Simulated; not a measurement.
# How long does r²SCAN take for Mg3Zn2O3?

The system is a crystal of composition Mg3Zn2O3. A run at the r²SCAN level (8 atoms, 14×14×14 k mesh) took 3.1 min, on 1 thread of an Arm Neoverse V2. Every run below took under ten minutes.

Cell: 8 atoms, space group I4/mmm, edges of 11.265 Å, angles of 165°, 165° and 21.3°, 11.98 Å³ per atom. Single points with forces and stress, computed with an electronic-structure code. Settings: a 14×14×14 k mesh; no spin polarisation. Each one ran with 1 thread of an Arm Neoverse V2.
- PBE (plane waves to 420 eV with PAW; also bands on a path, DOS, Bader charges, populations and fields on a grid): 4.9 min; no gap, pressure 0.0 GPa, largest force 0.002 eV/Å
- r²SCAN (plane waves to 500 eV with PAW): 3.1 min; no gap, pressure −4.5 GPa, largest force 0.206 eV/Å

No cost ratio is given, since the runs differ in settings.

The r²SCAN run was launched with `dft run input.yaml --threads 1 --pin off --max-ram 2560MiB --backend cpu --events-out ev --progress --plain --runs-dir out`.

Each time is the wall time of a single run on a shared host, where other jobs can slow it. The times of the program are those of a development build of December 2026. The results hold for the settings shown, and need not be converged.
